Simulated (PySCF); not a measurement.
# C6H7O2: results and run times by method

C6H7O2 (SMILES O=C([O-])C1C=CCC1) has 15 atoms, and is taken here with a charge of −1 and with spin multiplicity 1. An NMR calculation at the PBE0/pcSseg-1 level (171 basis functions) needed 21 s in PySCF, on 1 thread of an Arm Neoverse V1. Every run below took under a minute.

Neighbour distances: C–O 1.23 Å, C–C 1.33 to 1.63 Å, C–H 1.08 to 1.10 Å. NMR calculations with field gradients, computed with PySCF 2.14.0 (with in-house routines). Settings: pcSseg-1 (171 functions); density fitting. Hardware for each run: 1 thread of an Arm Neoverse V1.
- OPBE (continuum solvent, acetonitrile; also a triplet excitation): 21 s; mean C shielding 95.9 ppm, mean H shielding 28.04 ppm, HOMO–LUMO gap 4.23 eV
- PBE0: 21 s; mean C shielding 92.0 ppm, mean H shielding 28.34 ppm, HOMO–LUMO gap 5.74 eV

No cost ratio is given, since the runs differ in settings.

Times are wall-clock times, each measured once on a host shared with other jobs, which makes it rough. The results hold for the settings shown, and need not be converged.
